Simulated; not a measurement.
# Zr2N2O at 2 levels of theory: results, times and hardware

The system is a crystal of composition Zr2N2O. A run at the r²SCAN level (20 atoms, 4×10×4 k mesh) needed 3.0 min, on 1 thread of an Arm Neoverse V2. Every run below took under five minutes.

Cell: 20 atoms, space group Pnma, edges of 8.605, 3.152 and 8.555 Å, angles of 90°, 11.60 Å³ per atom. Single points with forces, stress, populations and field gradients, computed with an electronic-structure code. Settings: a 4×10×4 k mesh; no spin polarisation. Each run used 1 thread of an Arm Neoverse V2.
- PBE (plane waves to 420 eV with PAW): 1.7 min; gap 0.03 eV, pressure −4.4 GPa, largest force 0.167 eV/Å
- r²SCAN (plane waves to 500 eV with PAW): 3.0 min; gap 0.18 eV, pressure −7.0 GPa, largest force 0.238 eV/Å

No cost ratio is given, since the runs differ in settings.

The r²SCAN run was launched with `dft run input.yaml --threads 1 --pin off --max-ram 2560MiB --backend cpu --events-out ev --progress --plain --runs-dir out`.

Times are wall-clock times, each measured once on a host shared with other jobs, which makes it rough. The times of the program are those of a development build of December 2026. Gaps are read on the k mesh, which can miss the band edges. Results belong to these settings; their convergence is not shown here.
